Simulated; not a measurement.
# The cost of calculations on Be2La

The system is a crystal of composition Be2La. A run at the r²SCAN level (6 atoms, 12×12×6 k mesh) finished in 57 s, on 1 thread of an Intel Xeon at 2.7 GHz. Every run below took under ten minutes.

Cell: 6 atoms, space group P3m1, edges of 4.132, 4.132 and 8.246 Å, angles of 90°, 90° and 120°, 20.32 Å³ per atom. Single points with forces and stress, computed with an electronic-structure code. Settings: a 12×12×6 k mesh; no spin polarisation. Each one ran with 1 thread of an Intel Xeon at 2.7 GHz.

| Method | Basis | Gap (eV) | Pressure (GPa) | Largest force (eV/Å) | Wall time | Notes |
| --- | --- | --- | --- | --- | --- | --- |
| PBE | PAW, 420 eV | none | 0.0 | 0.005 | 5.7 min | also bands on a path, DOS, Bader charges and populations |
| r²SCAN | PAW, 500 eV | none | 0.6 | 0.067 | 57 s |  |

No ratio is drawn from the two times, since the runs differ in settings.

The r²SCAN run was launched with `dft run input.yaml --threads 1 --pin off --max-ram 2560MiB --backend cpu --events-out ev --progress --plain --runs-dir out`.

Each time is the wall time of a single run on a shared host, where other jobs can slow it. The times of the program are those of a development build of December 2026. Results belong to these settings; their convergence is not shown here.
